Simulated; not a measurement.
# Timings for CsH3O2: PBE and r²SCAN

The system is a crystal of composition CsH3O2. A run at the r²SCAN level (12 atoms, 4×4×4 k mesh) needed 47 s, on 1 thread of an Intel Xeon at 2.5 GHz (Skylake/Cascade Lake).

Starting cell: 12 atoms, space group Cmcm, edges of 5.582, 5.582 and 6.205 Å, angles of 90°, 90° and 70.8°, 15.22 Å³ per atom. Relaxation of cell and atoms, run with an electronic-structure code. Settings: plane waves to 420 eV with PAW; a 4×4×4 k mesh; no spin polarisation. PBE took 1.9 min on 1 thread of an Intel Xeon at 2.5 GHz (Skylake/Cascade Lake). Result: relaxed volume 15.33 Å³/atom, gap 3.81 eV.

Another cell: 12 atoms, space group Cmcm, edges of 5.576, 5.576 and 6.273 Å, angles of 90°, 90° and 70.6°, 15.33 Å³ per atom. Single point with forces and stress, computed with an electronic-structure code. Settings: plane waves to 500 eV with PAW; a 4×4×4 k mesh; no spin polarisation. r²SCAN took 47 s on 1 thread of an Intel Xeon at 2.5 GHz (Skylake/Cascade Lake). Result: gap 4.43 eV, pressure −1.7 GPa, largest force 0.394 eV/Å.

The r²SCAN run was launched with `dft run input.yaml --threads 1 --pin off --max-ram 2560MiB --backend cpu --events-out ev --progress --plain --runs-dir out`.

Each time is the wall time of a single run on a shared host, where other jobs can slow it. The program was a development build of December 2026, and later builds may differ in speed. Gaps are read on the k mesh, which can miss the band edges. The results hold for the settings shown, and need not be converged.
